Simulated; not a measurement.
CH3F2NSi at 11 levels of theory: results, times and hardware

CH3F2NSi has 8 atoms, and is taken here as neutral and with spin multiplicity 1. A run at the CCSD(T)/def2-SVP level (89 basis functions) took 11 s, on 1 thread of an Arm Neoverse V1. Every run below took under a minute.

Neighbour distances include: Si–F 1.62 Å, Si–N 1.87 Å, Si–C 1.68 Å, C–N 1.55 Å. Single points, run with an electronic-structure code. Settings: def2-SVP (89 functions). Each run used 1 thread of an Arm Neoverse V1.

Method     Energy (hartree)  Correlation energy (hartree)  Wall time  Notes
BLYP       −583.48339        –                             2.2 s
PBE        −583.09051        –                             2.3 s
r²SCAN     −583.38024        –                             5.7 s
HF         −581.56193        –                             1.0 s
B3LYP      −583.55708        –                             3.3 s
CAM-B3LYP  −583.45455        –                             3.6 s
ωB97M-V    −583.44041        –                             16 s
B2PLYP     −583.17061        –                             4.8 s      9 frozen orbitals
MP2        −582.32796        −0.76603                      1.3 s      9 frozen orbitals
RPA@PBE    −582.67396        −1.15985                      4.2 s      9 frozen orbitals
CCSD(T)    −582.37195        −0.81002                      11 s       9 frozen orbitals

With matching settings and hardware, B2PLYP took about 2.1 times as long as PBE, MP2 about 0.59 times and RPA@PBE about 1.8 times. A ratio under one can come from fewer iterations or a quieter host. No ratio to PBE is drawn for r²SCAN or CCSD(T), since the runs differ in settings. MP2 gives 95 % of the correlation energy of CCSD(T).

The CCSD(T) run was launched with:
    dft run job.yaml --threads 1 --pin off --max-ram 3480MiB --events-out events.jsonl --progress --plain --runs-dir runs

Times are wall-clock times, each measured once on a host shared with other jobs, which makes it rough. The times of the program are those of a development build of December 2026. Unless noted, its times include a search for a lower state from other starts. Results belong to these settings; their convergence is not shown here.
